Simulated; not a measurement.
# The cost of calculations on C6H18S3Si3

C6H18S3Si3 has 30 atoms, and is taken here as neutral and with spin multiplicity 1. A run at the CCSD(T)/def2-SVP level (282 basis functions) finished in 11 s, on one NVIDIA H100 GPU and 2 threads of an AMD EPYC 7R13 (Zen 3), building on an earlier run. Every run below took under a minute.

Neighbour distances: Si–S 2.18 Å, Si–C 1.88 Å, C–H 1.11 Å. Single points, computed with an electronic-structure code. Settings: no search from other starts. Each one ran with one NVIDIA H100 GPU and 2 threads of an AMD EPYC 7R13 (Zen 3).

| Method | Basis | Energy (hartree) | Correlation energy (hartree) | HOMO–LUMO gap (eV) | Dipole (D) | Wall time | Notes |
| --- | --- | --- | --- | --- | --- | --- | --- |
| PBE-D4 | def2-TZVP (516 functions) | −2301.71487 | – | 4.96 | 0.96 | 6.0 s | density fitting; started from an earlier run; also forces |
| r²SCAN-D4 | def2-TZVP (516 functions) | −2302.69224 | – | 5.52 | – | 4.5 s | density fitting; started from an earlier run |
| HF | 6-31G (168 functions) | −2296.91273 | – | 13.06 | – | 2.8 s |  |
| B3LYP-D4 | def2-TZVP (516 functions) | −2303.15908 | – | 6.59 | – | 3.3 s | density fitting; started from an earlier run |
| PBE0 | aug-cc-pVDZ (462 functions) | −2301.77551 | – | – | 1.07 | 7.0 s | density fitting; also forces |
| B2PLYP | def2-TZVP (516 functions) | −2301.97664 | – | – | – | 6.0 s | 36 frozen orbitals; density fitting; started from an earlier run |
| MP2 | def2-TZVP (516 functions) | −2299.40620 | −1.89744 | – | – | 6.5 s | 36 frozen orbitals; started from an earlier run |
| RPA@PBE | def2-TZVP (516 functions) | −2300.57135 | −3.20540 | – | – | 8.5 s | 36 frozen orbitals; started from an earlier run |
| CCSD(T) | def2-SVP (282 functions) | −2298.28208 | −1.74859 | – | – | 11 s | 36 frozen orbitals; started from an earlier run |

No ratio to PBE-D4/def2-TZVP is drawn for the higher levels, since the runs differ in settings.

The CCSD(T)/def2-SVP run was launched with `dft run in.yaml --threads 2 --pin off --events-out ev --progress --plain --max-ram 20480MiB --backend cuda --devices 0, --max-vram 18GiB`.

Each time is the wall time of a single run on a host shared with other jobs, which makes it rough. Other jobs may have used the GPU too. The program was a development build of December 2026, and later builds may differ in speed. The results hold for the settings shown, and need not be converged.
